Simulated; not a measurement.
# The cost of calculations on C2H2FSe

C2H2FSe (SMILES FC=C=[SeH+]) has 6 atoms, and is taken here with a charge of +1 and with spin multiplicity 1. A run at the r²SCAN-D4/def2-SVP level (84 basis functions) finished in 1.3 s, on 2 threads of an Arm Neoverse V1. Every run below took under ten seconds.

Neighbour distances include: C–Se 1.71 Å, C–F 1.30 Å, C–C 1.30 Å, Se–H 1.47 Å. Single points, run with an electronic-structure code. Hardware for each run: 2 threads of an Arm Neoverse V1.
- r²SCAN-D4 (def2-SVP, 84 functions; no search from other starts): 1.3 s; energy −2577.88968 hartree
- HF (STO-3G, 35 functions): 0.14 s; energy −2547.23277 hartree

No cost ratio is given, since the runs differ in settings.

The r²SCAN-D4/def2-SVP run was launched with `dft run input.yaml --threads 2 --pin off --max-ram 4350MiB --events-out events.jsonl --progress --plain --runs-dir runs`.

Times are wall-clock times, each measured once on a host shared with other jobs, which makes it rough. The times of the program are those of a development build of December 2026. Unless noted, its times include a search for a lower state from other starts. Results belong to these settings; their convergence is not shown here.
